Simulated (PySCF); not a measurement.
# C5H8O4: results and run times by method

C5H8O4 (SMILES COCC(=O)OC(C)=O) has 17 atoms, and is taken here as neutral and with spin multiplicity 1. A TDDFT calculation at the PBE0/def2-SVPD level (256 basis functions) finished in 71 s in PySCF, on 1 thread of an Arm Neoverse V1.

Neighbour distances: C–O 1.19 to 1.41 Å, C–C 1.50 to 1.52 Å, C–H 1.09 to 1.10 Å. TDDFT calculations with polarisability, run with PySCF 2.14.0 (with in-house routines). Settings: density fitting. Each one ran with 1 thread of an Arm Neoverse V1.

| Method | Basis | Lowest singlet excitation (eV) | HOMO–LUMO gap (eV) | Wall time | Notes |
| --- | --- | --- | --- | --- | --- |
| HSE06 | pcSseg-0 (97 functions) | 4.68 | 5.56 | 24 s | 6 singlets and 5 triplets; Tamm–Dancoff |
| PBE0 | def2-SVPD (256 functions) | 4.79 | 6.54 | 71 s | 6 singlets and 2 triplets |

No cost ratio is given, since the runs differ in settings.

Times are wall-clock times, each measured once on a host shared with other jobs, which makes it rough. The results hold for the settings shown, and need not be converged.
